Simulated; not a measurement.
# Zn63AlS64: results and run times by method

The system is a supercell of composition Zn63AlS64 with a charge of +1 per cell. A run at the HSE06 level (128 atoms, 1×1×1 shifted k mesh) took 81 s, on one NVIDIA H100 GPU and 4 threads of an AMD EPYC 7R13 (Zen 3), building on an earlier run. Every run below took under five minutes.

Cell: 128 atoms, edges of 15.397 Å, angles of 60°, 20.16 Å³ per atom. Single points with forces, computed with an electronic-structure code. Settings: no spin polarisation. Each one ran with one NVIDIA H100 GPU and 4 threads of an AMD EPYC 7R13 (Zen 3).

| Method | Basis | k mesh | Gap (eV) | Largest force (eV/Å) | Wall time | Notes |
| --- | --- | --- | --- | --- | --- | --- |
| PBE | PAW (an earlier set), 420 eV | 2×2×2 shifted | 2.33 | 0.026 | 41 s | started from an earlier run; also populations and analysis of states |
| r²SCAN | PAW (an earlier set), 500 eV | 1×1×1 shifted | 2.86 | 0.041 | 9.9 s |  |
| HSE06 | PAW (an earlier set), 420 eV | 1×1×1 shifted | 3.54 | 0.149 | 81 s | started from an earlier run; also populations and analysis of states |

No ratio to PBE is drawn for r²SCAN or HSE06, since the runs differ in settings.

Each time is the wall time of a single run on a host shared with other jobs, which makes it rough. Other jobs may have used the GPU too. The times of the program are those of a development build of December 2026. Gaps lie between the cell's highest filled and lowest empty level on the k mesh. Results belong to these settings; their convergence is not shown here.
